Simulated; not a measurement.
# What PBE and CCSD(T) cost for LaHO2

LaHO2 has 4 atoms, and is taken here as neutral and with spin multiplicity 1. A run at the CCSD(T)/def2-TZVPP level (132 basis functions) finished in 21 s, on 2 threads of an Arm Neoverse V2, building on an earlier run. Every run below took under a minute.

Neighbour distances: La–O 2.21 to 2.45 Å, O–O 1.48 Å, O–H 0.97 Å. Single points, computed with an electronic-structure code. Settings: no search from other starts; core potential; started from an earlier run. Each run used 2 threads of an Arm Neoverse V2.
- PBE-D4 (def2-TZVP, 108 functions; also forces): 1.8 s; energy −182.46612 hartree, HOMO–LUMO gap 0.50 eV, dipole 1.44 D
- r²SCAN-D4 (def2-TZVP, 108 functions): 3.0 s; energy −182.52613 hartree, HOMO–LUMO gap 0.67 eV
- PBE0-D4 (def2-TZVP, 108 functions): 1.6 s; energy −182.42646 hartree, HOMO–LUMO gap 1.92 eV
- B2PLYP (def2-TZVP, 108 functions; 2 frozen orbitals): 2.7 s; energy −182.40387 hartree
- CCSD(T) (def2-TZVPP, 132 functions; 2 frozen orbitals): 21 s; energy −182.17830 hartree, correlation energy −0.76034 hartree

No ratio to PBE-D4/def2-TZVP is drawn for the higher levels, since the runs differ in settings.

The CCSD(T)/def2-TZVPP run was launched with `dft run in.yaml --threads 2 --pin off --events-out ev --progress --plain --max-ram 4352MiB`.

Each time is the wall time of a single run on a shared host, where other jobs can slow it. The times of the program are those of a development build of December 2026. Results belong to these settings; their convergence is not shown here.
